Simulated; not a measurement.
# Timings for PdB3: PBE and r²SCAN

The system is a crystal of composition PdB3. A run at the r²SCAN level (4 atoms, 12×12×8 k mesh) finished in 9.7 s, on 1 thread of an Arm Neoverse V2.

Cell: 4 atoms, space group P-3m1, edges of 2.891, 2.891 and 4.685 Å, angles of 90°, 90° and 120°, 8.48 Å³ per atom. Single points with forces and stress, computed with an electronic-structure code. Settings: a 12×12×8 k mesh; no spin polarisation. Each one ran with 1 thread of an Arm Neoverse V2.

| Method | Basis | Gap (eV) | Pressure (GPa) | Largest force (eV/Å) | Wall time | Notes |
| --- | --- | --- | --- | --- | --- | --- |
| PBE | PAW, 420 eV | none | 0.0 | 0.000 | 43 s | also bands on a path, DOS, Bader charges, populations and fields on a grid |
| r²SCAN | PAW, 500 eV | none | −2.3 | 0.006 | 9.7 s |  |

No cost ratio is given, since the runs differ in settings.

The r²SCAN run was launched with `dft run input.yaml --threads 1 --pin off --max-ram 2560MiB --backend cpu --events-out ev --progress --plain --runs-dir out`.

Times are wall-clock times, each measured once on a shared host, where other jobs can slow it. The program was a development build of December 2026, and later builds may differ in speed. The results hold for the settings shown, and need not be converged.
